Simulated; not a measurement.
# Timings for C2H10B2S: HF and r²SCAN

C2H10B2S (SMILES BC[S+]([BH3-])C) has 15 atoms, and is taken here as neutral and with spin multiplicity 1. A run at the r²SCAN-D4/def2-SVP level (124 basis functions) needed 4.8 s, on 2 threads of an AMD EPYC 7R43 (Zen 3).

Neighbour distances include: C–S 1.82 to 1.83 Å, B–S 1.96 Å, B–C 1.63 Å, C–H 1.09 Å. Single points, run with an electronic-structure code. Each run used 2 threads of an AMD EPYC 7R43 (Zen 3).

| Method | Basis | Energy (hartree) | Wall time | Notes |
| --- | --- | --- | --- | --- |
| r²SCAN-D4 | def2-SVP (124 functions) | −529.74620 | 4.8 s | no search from other starts |
| HF | STO-3G (39 functions) | −522.54806 | 0.49 s |  |

No ratio is drawn from the two times, since the runs differ in settings.

The r²SCAN-D4/def2-SVP run was launched with `dft run input.yaml --threads 2 --pin off --max-ram 4350MiB --events-out events.jsonl --progress --plain --runs-dir runs`.

Each time is the wall time of a single run on a host shared with other jobs, which makes it rough. The times of the program are those of a development build of December 2026. Unless noted, its times include a search for a lower state from other starts. Results belong to these settings; their convergence is not shown here.
